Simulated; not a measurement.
# Timings for CuNH4: PBE, CCSD(T) and more

CuNH4 has 6 atoms, and is taken here with a charge of +1 and with spin multiplicity 2. A run at the CCSD(T)/def2-TZVPP level (151 basis functions) took 25 s, on 4 threads of an Intel Xeon Platinum 8259CL (Cascade Lake), building on an earlier run.

Neighbour distances: Cu–N 1.97 Å, Cu–H 1.48 Å, N–H 1.02 Å. Single points, run with an electronic-structure code. Settings: unrestricted. Hardware for each run: 4 threads of an Intel Xeon Platinum 8259CL (Cascade Lake).

| Method | Basis | Energy (hartree) | Correlation energy (hartree) | Wall time | Notes |
| --- | --- | --- | --- | --- | --- |
| PBE-D4 | def2-TZVP (100 functions) | −1697.10516 | – | 0.95 s | no search from other starts; started from an earlier run |
| r²SCAN-D4 | def2-TZVP (100 functions) | −1697.37619 | – | 1.8 s | no search from other starts; started from an earlier run |
| PBE0-D4 | def2-TZVP (100 functions) | −1697.10946 | – | 1.9 s |  |
| CCSD(T) | def2-TZVPP (151 functions) | −1696.18660 | −0.66638 | 25 s | 10 frozen orbitals; no search from other starts; started from an earlier run |

No ratio to PBE-D4/def2-TZVP is drawn for r²SCAN-D4/def2-TZVP, PBE0-D4/def2-TZVP or CCSD(T)/def2-TZVPP, because of different settings or a start from an earlier run. The T1 diagnostic reaches 0.087, so coupled cluster is less dependable here than usual.

The CCSD(T)/def2-TZVPP run was launched with `dft run in.yaml --threads 4 --pin off --events-out ev --progress --plain --max-ram 3916MiB`.

Each time is the wall time of a single run on a shared host, where other jobs can slow it. The program was a development build of December 2026, and later builds may differ in speed. Unless noted, its times include a search for a lower state from other starts. Results belong to these settings; their convergence is not shown here.
